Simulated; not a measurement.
# How long does r²SCAN take for Na2YbO2?

The system is a crystal of composition Na2YbO2. A run at the r²SCAN level (5 atoms, 12×12×6 k mesh) took 84 s, on 1 thread of an Arm Neoverse V1. Every run below took under five minutes.

Cell: 5 atoms, space group P3m1, edges of 3.864, 3.864 and 6.070 Å, angles of 90°, 90° and 120°, 15.70 Å³ per atom. Single points with forces and stress, run with an electronic-structure code. Settings: a 12×12×6 k mesh; no spin polarisation. Hardware for each run: 1 thread of an Arm Neoverse V1.
- PBE (plane waves to 420 eV with PAW; also bands on a path, DOS, Bader charges, populations and fields on a grid): 2.3 min; no gap, pressure 0.0 GPa, largest force 0.005 eV/Å
- r²SCAN (plane waves to 500 eV with PAW): 84 s; no gap, pressure −2.6 GPa, largest force 0.056 eV/Å

No cost ratio is given, since the runs differ in settings.

The r²SCAN run was launched with `dft run input.yaml --threads 1 --pin off --max-ram 2560MiB --backend cpu --events-out ev --progress --plain --runs-dir out`.

Times are wall-clock times, each measured once on a host shared with other jobs, which makes it rough. The times of the program are those of a development build of December 2026. The results hold for the settings shown, and need not be converged.
